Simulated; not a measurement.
# Timings for WOBr4: PBE, RPA@PBE and more

WOBr4 has 6 atoms, and is taken here with a charge of −1 and with spin multiplicity 2. A run at the RPA@PBE/def2-SVPD level (222 basis functions) needed 18 s, on 4 threads of an Arm Neoverse V2, building on an earlier run.

Neighbour distances: W–Br 2.54 Å, W–O 1.70 Å. Single points, run with an electronic-structure code. Settings: unrestricted; core potential. Hardware for each run: 4 threads of an Arm Neoverse V2.

| Method | Basis | Energy (hartree) | Correlation energy (hartree) | Wall time | Notes |
| --- | --- | --- | --- | --- | --- |
| PBE-D4 | def2-SVPD (222 functions) | −10436.46805 | – | 8.0 s | no search from other starts; started from an earlier run |
| r²SCAN-D4 | def2-SVP (174 functions) | −10437.98600 | – | 12 s | no search from other starts; started from an earlier run |
| HSE06-D3(BJ) | def2-SVPD (222 functions) | −10436.76645 | – | 18 s | also forces |
| PBE0-D4 | def2-SVPD (222 functions) | −10436.75155 | – | 15 s | no search from other starts; started from an earlier run |
| B2PLYP | def2-SVP (174 functions) | −10436.18488 | – | 13 s | 37 frozen orbitals; no search from other starts; started from an earlier run |
| MP2 | def2-SVPD (222 functions) | −10431.46385 | −1.52989 | 18 s | 37 frozen orbitals; no search from other starts; started from an earlier run |
| RPA@PBE | def2-SVPD (222 functions) | −10431.94803 | −2.11548 | 18 s | 37 frozen orbitals; no search from other starts; started from an earlier run |

No ratio to PBE-D4/def2-SVPD is drawn for the higher levels, because of different settings or a start from an earlier run.

The RPA@PBE/def2-SVPD run was launched with `dft run in.yaml --threads 4 --pin off --events-out ev --progress --plain --max-ram 4787MiB`.

Each time is the wall time of a single run on a host shared with other jobs, which makes it rough. The times of the program are those of a development build of December 2026. Unless noted, its times include a search for a lower state from other starts. Results belong to these settings; their convergence is not shown here.
